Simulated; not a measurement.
Timings for CH5FN2SSi: ωB97X and B2PLYP

CH5FN2SSi has 11 atoms, and is taken here with a charge of +1 and with spin multiplicity 2. A run at the B2PLYP/def2-SVP level (117 basis functions) finished in 27 s, on 4 threads of an AMD EPYC 7R43 (Zen 3). Every run below took under five minutes.

Neighbour distances include: Si–S 2.18 Å, C–S 1.75 Å, Si–N 1.70 Å, C–F 1.36 Å. Single points, run with an electronic-structure code. Settings: unrestricted. Hardware for each run: 4 threads of an AMD EPYC 7R43 (Zen 3).

Method  Basis                     Energy (hartree)  Wall time  Notes
ωB97X   cc-pVTZ (258 functions)   −937.89035        61 s
B2PLYP  def2-SVP (117 functions)  −936.93334        27 s       14 frozen orbitals; also forces

No cost ratio is given, since the runs differ in settings.

The B2PLYP/def2-SVP run was launched with:
    dft run in.yaml --threads 4 --pin off --events-out ev --progress --plain --max-ram 10444MiB

Each time is the wall time of a single run on a shared host, where other jobs can slow it. The program was a development build of December 2026, and later builds may differ in speed. Unless noted, its times include a search for a lower state from other starts. The results hold for the settings shown, and need not be converged.
